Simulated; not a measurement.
# NaSi71N95 at 2 levels of theory: results, times and hardware

The system is a supercell of composition NaSi71N95. A run at the r²SCAN level (167 atoms, 1×1×1 k mesh) needed 34 s, on 8 threads of an Arm Neoverse V2. Every run below took under a minute.

Cell: 167 atoms, edges of 13.273, 13.273 and 11.705 Å, angles of 90°, 90° and 120°, 10.69 Å³ per atom. Single points with forces, computed with an electronic-structure code. Settings: a 1×1×1 k mesh; no spin polarisation. Hardware for each run: 8 threads of an Arm Neoverse V2.
- PBE (plane waves to 420 eV with PAW (an earlier set); started from an earlier run): 16 s; gap 0.08 eV, largest force 0.020 eV/Å
- r²SCAN (plane waves to 500 eV with PAW (an earlier set)): 34 s; gap 0.10 eV, largest force 0.314 eV/Å

No cost ratio is given, since the runs differ in settings.

The r²SCAN run was launched with `dft run input.yaml --threads 8 --pin off --max-ram 19783MiB --backend cpu --events-out ev --progress --plain --runs-dir out`.

Each time is the wall time of a single run on a host shared with other jobs, which makes it rough. The program was a development build of December 2026, and later builds may differ in speed. Gaps lie between the cell's highest filled and lowest empty level on the k mesh. Results belong to these settings; their convergence is not shown here.
